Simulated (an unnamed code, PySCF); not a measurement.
# C5H9 at 3 levels of theory: results, times and hardware

C5H9 (SMILES C[C+]1CCC1) has 14 atoms, and is taken here with a charge of +1 and with spin multiplicity 1. A run at the ωB97X-D3(BJ)/def2-TZVP level (209 basis functions) finished in PySCF, on 1 thread of an AMD EPYC 9R45 (Zen 5).

Neighbour distances: C–C 1.43 to 1.54 Å, C–H 1.09 to 1.10 Å. Single points, computed with the unnamed code. Hardware for each run: 2 threads of an Arm Neoverse V2.

| Method | Basis | Energy (hartree) | Wall time | Notes |
| --- | --- | --- | --- | --- |
| r²SCAN-D4 | def2-SVP (115 functions) | −195.34800 | 1.5 s | no search from other starts |
| HF | STO-3G (34 functions) | −192.01571 | 0.14 s |  |

No cost ratio is given, since the runs differ in settings.

Another geometry was used too. Neighbour distances: C–C 1.44 to 1.55 Å, C–H 1.10 to 1.12 Å. Single point, computed with PySCF 2.14.0 (with in-house routines). Settings: def2-TZVP (209 functions); density fitting; ωB97X-D3(BJ). Result: energy −195.79682 hartree, HOMO–LUMO gap 11.15 eV.

The r²SCAN-D4/def2-SVP run was launched with `dft run input.yaml --threads 2 --pin off --max-ram 4350MiB --events-out events.jsonl --progress --plain --runs-dir runs`.

Times are wall-clock times, each measured once on a host shared with other jobs, which makes it rough. The unnamed code was a development build of December 2026, and later builds may differ in speed. Unless noted, its times include a search for a lower state from other starts. The results hold for the settings shown, and need not be converged.
